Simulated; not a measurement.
# How long does r²SCAN take for C2H5Cl2Ga?

C2H5Cl2Ga (SMILES [CH3][GaH-]1[Cl+][CH]1Cl) has 10 atoms, and is taken here as neutral and with spin multiplicity 1. A run at the r²SCAN-D4/def2-SVP level (121 basis functions) needed 3.3 s, on 2 threads of an Intel Xeon Platinum 8259CL (Cascade Lake). Every run below took under ten seconds.

Neighbour distances include: Ga–Cl 2.39 Å, Ga–C 2.01 to 2.04 Å, C–Cl 1.76 to 1.84 Å, Ga–H 1.56 Å. Single points, computed with an electronic-structure code. Hardware for each run: 2 threads of an Intel Xeon Platinum 8259CL (Cascade Lake).
- r²SCAN-D4 (def2-SVP, 121 functions; no search from other starts): 3.3 s; energy −2923.73933 hartree, HOMO–LUMO gap 5.31 eV
- HF (STO-3G, 51 functions): 0.85 s; energy −2887.73403 hartree

No ratio is drawn from the two times, since the runs differ in settings.

The r²SCAN-D4/def2-SVP run was launched with `dft run input.yaml --threads 2 --pin off --max-ram 5220MiB --events-out events.jsonl --progress --plain --runs-dir runs`.

Times are wall-clock times, each measured once on a host shared with other jobs, which makes it rough. The program was a development build of December 2026, and later builds may differ in speed. Unless noted, its times include a search for a lower state from other starts. Results belong to these settings; their convergence is not shown here.
